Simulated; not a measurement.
# Timings for C4H2F2Sn: r²SCAN, CCSD(T) and more

C4H2F2Sn (SMILES [CH][C][C+](F)[CH+][Sn-2][F]) has 9 atoms, and is taken here as neutral and with spin multiplicity 1. A run at the CCSD(T)/def2-SVP level (120 basis functions) took 42 s, on 2 threads of an Arm Neoverse V2. Every run below took under a minute.

Neighbour distances include: Sn–F 1.96 Å, Sn–C 2.19 Å, C–F 1.35 Å, C–C 1.21 to 1.42 Å. Single points, computed with an electronic-structure code. Settings: core potential. Each run used 2 threads of an Arm Neoverse V2.
- MP2 (def2-TZVPP, 264 functions; 10 frozen orbitals): 14 s; energy −566.36087 hartree, correlation energy −1.40997 hartree
- CCSD(T) (def2-SVP, 120 functions; 10 frozen orbitals): 42 s; energy −565.54200 hartree, correlation energy −1.02827 hartree

No cost ratio is given, since the runs differ in settings.

Another geometry was used too. Neighbour distances include: Sn–F 2.06 Å, Sn–C 2.28 Å, C–F 1.39 Å, C–C 1.20 to 1.41 Å. Single point, run with an electronic-structure code. Settings: def2-SVP (120 functions); no search from other starts; core potential. r²SCAN-D4 took 2.8 s on 2 threads of an Arm Neoverse V2. Result: energy −567.16667 hartree, HOMO–LUMO gap 2.96 eV.

The CCSD(T)/def2-SVP run was launched with `dft run input.yaml --threads 2 --pin off --max-ram 5220MiB --events-out events.jsonl --progress --plain --runs-dir runs`.

Each time is the wall time of a single run on a shared host, where other jobs can slow it. The times of the program are those of a development build of December 2026. Unless noted, its times include a search for a lower state from other starts. The results hold for the settings shown, and need not be converged.
